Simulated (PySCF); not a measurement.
CeB2H8 at 4 levels of theory: results, times and hardware

CeB2H8 has 11 atoms, and is taken here with a charge of +1 and with spin multiplicity 1. A run at the TPSSh level (101 basis functions) finished in 8.3 s in PySCF, on 2 threads of an Arm Neoverse V1, building on an earlier run.

Neighbour distances: Ce–B 2.54 Å, Ce–H 2.32 Å, B–H 1.20 to 1.27 Å. Single points with forces, run with PySCF 2.14.0. Settings: Ce lcecp-1-SVP with ECP47, B def2-SVP, H def2-SVP (101 functions); density fitting; one f electron in the core, outside the multiplicity; started from an earlier run. Each run used 2 threads of an Arm Neoverse V1.

Method  Energy (hartree)  HOMO–LUMO gap (eV)  Wall time
BP86    −86.52254         3.63                5.8 s
revPBE  −86.49006         3.56                5.7 s
r²SCAN  −86.43639         4.20                8.6 s
TPSSh   −86.51217         4.78                8.3 s

No ratio to BP86 is drawn for r²SCAN or TPSSh, because of a start from an earlier run.

The TPSSh run was launched with:
    OMP_NUM_THREADS=2 python run.py

Each time is the wall time of a single run on a shared host, where other jobs can slow it. The results hold for the settings shown, and need not be converged.
